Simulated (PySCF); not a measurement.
# C8H11P: results and run times by method

C8H11P (SMILES CPc1ccc(C)cc1) has 20 atoms, and is taken here as neutral and with spin multiplicity 1. An NMR calculation at the B3LYP/pcSseg-1 level (215 basis functions) needed 32 s in PySCF, on 1 thread of an Arm Neoverse V2.

Neighbour distances: C–P 1.84 to 1.86 Å, C–C 1.39 to 1.50 Å, P–H 1.43 Å, C–H 1.09 to 1.10 Å. NMR calculations, run with PySCF 2.14.0 (with in-house routines). Settings: pcSseg-1 (215 functions); density fitting. Each one ran with 1 thread of an Arm Neoverse V2.

| Method | Mean C shielding (ppm) | Mean H shielding (ppm) | HOMO–LUMO gap (eV) | Wall time | Notes |
| --- | --- | --- | --- | --- | --- |
| B3LYP | 69.3 | 27.39 | 5.72 | 32 s |  |
| PBE0 | 75.1 | 27.03 | 6.18 | 35 s | continuum solvent, water; also field gradients |

No cost ratio is given, since the runs differ in settings.

Each time is the wall time of a single run on a shared host, where other jobs can slow it. The results hold for the settings shown, and need not be converged.
